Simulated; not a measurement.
# How long does CCSD(T) take for CH3BLi?

CH3BLi has 6 atoms, and is taken here as neutral and with spin multiplicity 2. A run at the CCSD(T)/def2-TZVPP level (123 basis functions) finished in 8.5 s, on 2 threads of an Intel Xeon 6975P-C (Granite Rapids). Every run below took under ten seconds.

Neighbour distances include: B–C 1.43 Å, Li–C 1.95 Å, Li–B 2.06 Å, C–H 1.08 Å. Single points, run with an electronic-structure code. Settings: def2-TZVPP (123 functions); unrestricted. Each one ran with 2 threads of an Intel Xeon 6975P-C (Granite Rapids).
- PBE-D4: 1.4 s; energy −72.10113 hartree
- r²SCAN-D4: 2.0 s; energy −72.17890 hartree
- B3LYP-D4: 2.1 s; energy −72.24667 hartree
- PBE0-D4: 1.4 s; energy −72.11703 hartree
- ωB97M-V: 4.0 s; energy −72.17303 hartree
- CCSD(T) (2 frozen orbitals): 8.5 s; energy −72.04422 hartree, correlation energy −0.34499 hartree

No ratio to PBE-D4 is drawn for the higher levels, because of different settings or searches for a lower state.

The CCSD(T) run was launched with `dft run in.yaml --threads 2 --pin off --events-out ev --progress --plain --max-ram 4352MiB`.

Each time is the wall time of a single run on a host shared with other jobs, which makes it rough. The times of the program are those of a development build of December 2026. Unless noted, its times include a search for a lower state from other starts. Results belong to these settings; their convergence is not shown here.
